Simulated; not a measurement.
# SiHBrF4: results and run times by method

SiHBrF4 has 7 atoms, and is taken here as neutral and with spin multiplicity 1. A run at the CCSD(T)/def2-TZVPP level (228 basis functions) finished in 2.0 min, on 8 threads of an Arm Neoverse V2.

Neighbour distances: Si–Br 2.54 Å, Si–F 1.57 to 1.76 Å, Br–H 1.61 Å. The geometry comes from a search for a transition state. Single points, run with an electronic-structure code. Each one ran with 8 threads of an Arm Neoverse V2.

| Method | Basis | Energy (hartree) | Correlation energy (hartree) | HOMO–LUMO gap (eV) | Wall time | Notes |
| --- | --- | --- | --- | --- | --- | --- |
| BLYP-D4 | def2-TZVPP (228 functions) | −3264.04231 | – | – | 1.0 s |  |
| PBE-D4 | def2-TZVPP (228 functions) | −3263.13076 | – | – | 0.95 s |  |
| B97M-V | def2-TZVPP (228 functions) | −3263.35237 | – | – | 3.3 s |  |
| r²SCAN-D4 | def2-TZVPP (228 functions) | −3263.84326 | – | – | 2.1 s |  |
| HF | STO-3G (48 functions) | −3223.01996 | – | – | 0.10 s |  |
| B3LYP-D4 | def2-TZVPP (228 functions) | −3264.08840 | – | – | 1.4 s |  |
| PBE0-D4 | def2-TZVPP (228 functions) | −3263.24034 | – | 8.47 | 1.6 s |  |
| ωB97M-V | def2-TZVPP (228 functions) | −3263.78436 | – | – | 4.1 s |  |
| B2PLYP | def2-TZVPP (228 functions) | −3263.32909 | – | – | 2.7 s | 18 frozen orbitals |
| MP2 | def2-QZVPP (417 functions) | −3262.01227 | −1.85215 | – | 9.0 s | 18 frozen orbitals |
| RPA@PBE | def2-TZVPP (228 functions) | −3262.10081 | −2.10783 | – | 2.4 s | 18 frozen orbitals |
| CCSD(T) | def2-TZVPP (228 functions) | −3261.55189 | −1.47041 | – | 2.0 min | 18 frozen orbitals |

With matching settings and hardware, B2PLYP/def2-TZVPP took about 2.7 times as long as BLYP-D4/def2-TZVPP, RPA@PBE/def2-TZVPP about 2.4 times and CCSD(T)/def2-TZVPP about 120 times. No ratio to BLYP-D4/def2-TZVPP is drawn for MP2/def2-QZVPP, since the runs differ in settings.

The CCSD(T)/def2-TZVPP run was launched with `dft run in.yaml --threads 8 --pin off --events-out ev --progress --plain --max-ram 19148MiB`.

Times are wall-clock times, each measured once on a shared host, where other jobs can slow it. The program was a development build of December 2026, and later builds may differ in speed. Unless noted, its times include a search for a lower state from other starts. The results hold for the settings shown, and need not be converged.
